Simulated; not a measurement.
# How long does CCSD(T) take for BSi6?

BSi6 has 7 atoms, and is taken here as neutral and with spin multiplicity 2. A run at the CCSD(T)/def2-SVP level (122 basis functions) needed 22 s, on 4 threads of an Arm Neoverse V1, building on an earlier run.

Neighbour distances: Si–Si 2.27 to 2.54 Å, B–Si 1.90 to 1.95 Å. Single points, run with an electronic-structure code. Settings: unrestricted; no search from other starts; started from an earlier run. Each one ran with 4 threads of an Arm Neoverse V1.
- PBE-D4 (def2-TZVP, 253 functions; also forces): 8.5 s; energy −1760.83232 hartree, dipole 1.08 D
- B97M-V (def2-TZVP, 253 functions): 28 s; energy −1761.28580 hartree
- r²SCAN-D4 (def2-TZVP, 253 functions): 24 s; energy −1761.53974 hartree
- BHLYP-D4 (def2-TZVP, 253 functions): 69 s; energy −1761.65478 hartree
- PBE0-D4 (def2-TZVP, 253 functions): 33 s; energy −1760.95673 hartree
- CCSD(T) (def2-SVP, 122 functions; 31 frozen orbitals): 22 s; energy −1758.15896 hartree, correlation energy −0.71057 hartree

No ratio to PBE-D4/def2-TZVP is drawn for the higher levels, since the runs differ in settings. ⟨S²⟩ of the unrestricted determinant reaches 1.92, against 0.75 for a pure spin state. The T1 diagnostic reaches 0.074, so coupled cluster is less dependable here than usual.

The CCSD(T)/def2-SVP run was launched with `dft run in.yaml --threads 4 --pin off --events-out ev --progress --plain --max-ram 4787MiB`.

Times are wall-clock times, each measured once on a host shared with other jobs, which makes it rough. The program was a development build of December 2026, and later builds may differ in speed. Results belong to these settings; their convergence is not shown here.
